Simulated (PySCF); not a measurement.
# C5H6BNO2 at 2 levels of theory: results, times and hardware

C5H6BNO2 (SMILES N#CCC1=[O+][BH2-]OC=C1) has 15 atoms, and is taken here as neutral and with spin multiplicity 1. An NMR calculation at the PBE0/pcSseg-1 level (183 basis functions) took 24 s in PySCF, on 1 thread of an Arm Neoverse V1. Every run below took under a minute.

Neighbour distances include: C–O 1.27 Å, C–N 1.16 Å, B–O 1.53 to 1.54 Å, C–C 1.39 to 1.51 Å. NMR calculations, run with PySCF 2.14.0 (with in-house routines). Settings: pcSseg-1 (183 functions); density fitting. Each run used 1 thread of an Arm Neoverse V1.

| Method | Mean C shielding (ppm) | Mean H shielding (ppm) | HOMO–LUMO gap (eV) | Wall time | Notes |
| --- | --- | --- | --- | --- | --- |
| PBE0 | 57.0 | 26.46 | 5.01 | 24 s | continuum solvent, chloroform |
| mPW1PW91 | 57.6 | 26.67 | 4.81 | 22 s |  |

No ratio is drawn from the two times, since the runs differ in settings.

Times are wall-clock times, each measured once on a host shared with other jobs, which makes it rough. The results hold for the settings shown, and need not be converged.
